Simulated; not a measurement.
# How long does CCSD(T) take for C4H8BrNSi?

C4H8BrNSi (SMILES CC(CC#N)[SiH2]Br) has 15 atoms, and is taken here as neutral and with spin multiplicity 1. A run at the CCSD(T)/def2-SVP level (160 basis functions) needed 57 s, on 4 threads of an Arm Neoverse V1. Every run below took under a minute.

Neighbour distances include: Si–Br 2.25 Å, Si–C 1.91 Å, C–N 1.17 Å, C–C 1.46 to 1.55 Å. Single points, computed with an electronic-structure code. Each one ran with 4 threads of an Arm Neoverse V1.

| Method | Basis | Energy (hartree) | Correlation energy (hartree) | Wall time | Notes |
| --- | --- | --- | --- | --- | --- |
| MP2 | def2-TZVPP (357 functions) | −3073.31906 | −1.25842 | 14 s | 19 frozen orbitals |
| CCSD(T) | def2-SVP (160 functions) | −3072.53841 | −1.13122 | 57 s | 19 frozen orbitals |

No cost ratio is given, since the runs differ in settings.

Another geometry was used too. Neighbour distances include: Si–Br 2.22 Å, Si–C 1.91 Å, C–N 1.14 Å, C–C 1.44 to 1.54 Å. Single point, run with an electronic-structure code. Settings: def2-SVP (160 functions); no search from other starts. r²SCAN-D4 took 2.5 s on 4 threads of an Arm Neoverse V1. Result: energy −3074.95128 hartree.

The CCSD(T)/def2-SVP run was launched with `dft run input.yaml --threads 4 --pin off --max-ram 7830MiB --events-out events.jsonl --progress --plain --runs-dir runs`.

Times are wall-clock times, each measured once on a shared host, where other jobs can slow it. The program was a development build of December 2026, and later builds may differ in speed. Unless noted, its times include a search for a lower state from other starts. The results hold for the settings shown, and need not be converged.
